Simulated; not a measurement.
# How long does HSE06 take for W24Se47S?

The system is a supercell of composition W24Se47S with a charge of −1 per cell. A run at the HSE06 level (72 atoms, 1×1×1 shifted k mesh) finished in 2.0 min, on one NVIDIA H100 GPU and 4 threads of an AMD EPYC 7R13 (Zen 3), building on an earlier run. Every run below took under five minutes.

Cell: 72 atoms, edges of 11.258, 11.258 and 12.826 Å, angles of 90°, 90° and 120°, 19.55 Å³ per atom. Single points with forces, computed with an electronic-structure code. Settings: spin-polarised; total moment held. Hardware for each run: one NVIDIA H100 GPU and 4 threads of an AMD EPYC 7R13 (Zen 3).
- PBE (plane waves to 420 eV with PAW (an earlier set); 2×2×2 shifted mesh; started from an earlier run; also populations, field gradients and analysis of states): 42 s; no gap, largest force 0.090 eV/Å, net moment 1.00 μB
- r²SCAN (plane waves to 500 eV with PAW (an earlier set); 2×2×2 shifted mesh): 35 s; no gap, largest force 0.402 eV/Å, net moment 1.00 μB
- HSE06 (plane waves to 420 eV with PAW (an earlier set); 1×1×1 shifted mesh; started from an earlier run; also populations, field gradients and analysis of states): 2.0 min; largest force 0.565 eV/Å

No ratio to PBE is drawn for r²SCAN or HSE06, since the runs differ in settings. At one k point in this cell, the results of HSE06 may be off.

Times are wall-clock times, each measured once on a host shared with other jobs, which makes it rough. Other jobs may have used the GPU too. The program was a development build of December 2026, and later builds may differ in speed. With spin, its times can include a search for a lower state. Results belong to these settings; their convergence is not shown here.
